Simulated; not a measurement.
How long does r²SCAN take for TaO2?

The system is a crystal of composition TaO2. A relaxation of cell and atoms at the r²SCAN level (3 atoms, 6×6×4 k mesh) took 83 s, on 1 thread of an Intel Xeon at 2.5 GHz (Skylake/Cascade Lake). Every run below took under five minutes.

Starting cell: 3 atoms, space group P-3m1, edges of 2.889, 2.889 and 4.590 Å, angles of 90°, 90° and 120°, 11.05 Å³ per atom. Relaxations of cell and atoms, run with an electronic-structure code. Further output: populations. Settings: a 6×6×4 k mesh; spin-polarised.

Method  Basis        Relaxed volume (Å³/atom)  Gap (eV)  Net moment (μB)  Wall time  Hardware
PBE     PAW, 420 eV  14.39                     none      0.49             32 s       1 thread, Intel Xeon Platinum 8259CL (Cascade Lake)
PBEsol  PAW, 420 eV  13.28                     none      0.48             50 s       1 thread, Intel Xeon at 2.5 GHz (Skylake/Cascade Lake)
r²SCAN  PAW, 500 eV  12.99                     none      0.60             83 s       1 thread, Intel Xeon at 2.5 GHz (Skylake/Cascade Lake)

No ratio to PBE is drawn for r²SCAN, since the runs differ in hardware and settings.

The r²SCAN run was launched with:
    dft run input.yaml --threads 1 --pin off --max-ram 2560MiB --backend cpu --events-out ev --progress --plain --runs-dir out

Times are wall-clock times, each measured once on a host shared with other jobs, which makes it rough. The program was a development build of December 2026, and later builds may differ in speed. With spin, its times can include a search for a lower state. Some runs may not have reached the lowest state. The results hold for the settings shown, and need not be converged.
